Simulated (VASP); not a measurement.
# Y3InC: results and run times by method

The system is a crystal of composition Y3InC. A run at the r²SCAN-D4 level (5 atoms, 3×4×3 k mesh) finished in 6.4 min in VASP, with 1 MPI rank on an AMD EPYC 7R13 (Zen 3). Every run below took under ten minutes.

Starting cell: 5 atoms, space group Pm-3m, edges of 4.918 Å, angles of 90°, 23.79 Å³ per atom. Relaxations of cell and atoms, run with VASP 6.6.1. Settings: plane waves to 600 eV with PAW (C, In_d, Y_sv); a 5×5×5 k mesh; no spin polarisation. Hardware for each run: 1 MPI rank on an Intel Xeon Platinum 8375C (Ice Lake).

| Method | Relaxed volume (Å³/atom) | Gap (eV) | Wall time |
| --- | --- | --- | --- |
| LDA | 22.43 | none | 2.0 min |
| PBEsol | 23.05 | none | 2.4 min |

No ratio is drawn from the two times, because of possibly different numbers of steps.

Another cell: 5 atoms, space group P1, edges of 4.989, 4.788 and 4.970 Å, angles of 91°, 88.6° and 90.1°, 23.73 Å³ per atom. Single point with forces, stress and fields on a grid, computed with VASP 6.6.1. Settings: plane waves to 660 eV with PAW (C, In_d, Y_sv); a 3×4×3 k mesh; no spin polarisation. r²SCAN-D4 took 6.4 min with 1 MPI rank on an AMD EPYC 7R13 (Zen 3). Result: gap 0.07 eV, pressure −0.1 GPa, largest force 0.495 eV/Å.

The time of r²SCAN-D4 includes a first step with PBE, which took 86 s. A busy host probably lengthened the run of r²SCAN-D4.

Each step of the r²SCAN-D4 run was launched with `mpirun -np 1 vasp_std > vasp.out`.

Times are wall-clock times, each measured once on a host shared with other jobs, which makes it rough. Gaps are read on the k mesh, which can miss the band edges. The results hold for the settings shown, and need not be converged.
